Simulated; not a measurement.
# Timings for In5GaAl2N8: PBEsol and r²SCAN

The system is a crystal of composition In5GaAl2N8. A relaxation of cell and atoms at the r²SCAN level (16 atoms, 6×6×6 k mesh) finished in 7.7 min, on 2 threads of an Arm Neoverse V1. Every run below took under ten minutes.

Starting cell: 16 atoms, space group I-4m2, edges of 6.749 Å, angles of 60°, 13.59 Å³ per atom. Relaxation of cell and atoms, computed with an electronic-structure code. Settings: plane waves to 500 eV with PAW; a 6×6×6 k mesh; no spin polarisation. r²SCAN took 7.7 min on 2 threads of an Arm Neoverse V1. Result: relaxed volume 13.61 Å³/atom, gap 0.98 eV.

Starting cell: 16 atoms, space group I-4m2, edges of 6.741 Å, angles of 60°, 13.54 Å³ per atom. Relaxation of cell and atoms, run with an electronic-structure code. Settings: plane waves to 420 eV with PAW; an 8×8×8 k mesh; no spin polarisation. PBEsol took 6.4 min on 2 threads of a virtual AMD Turin (Zen 5). Result: relaxed volume 13.56 Å³/atom, gap 0.61 eV.

The r²SCAN run was launched with `dft run input.yaml --threads 2 --pin off --max-ram 5120MiB --backend cpu --events-out ev --progress --plain --runs-dir out`.

Each time is the wall time of a single run on a host shared with other jobs, which makes it rough. The times of the program are those of a development build of December 2026. Gaps are read on the k mesh, which can miss the band edges. Results belong to these settings; their convergence is not shown here.
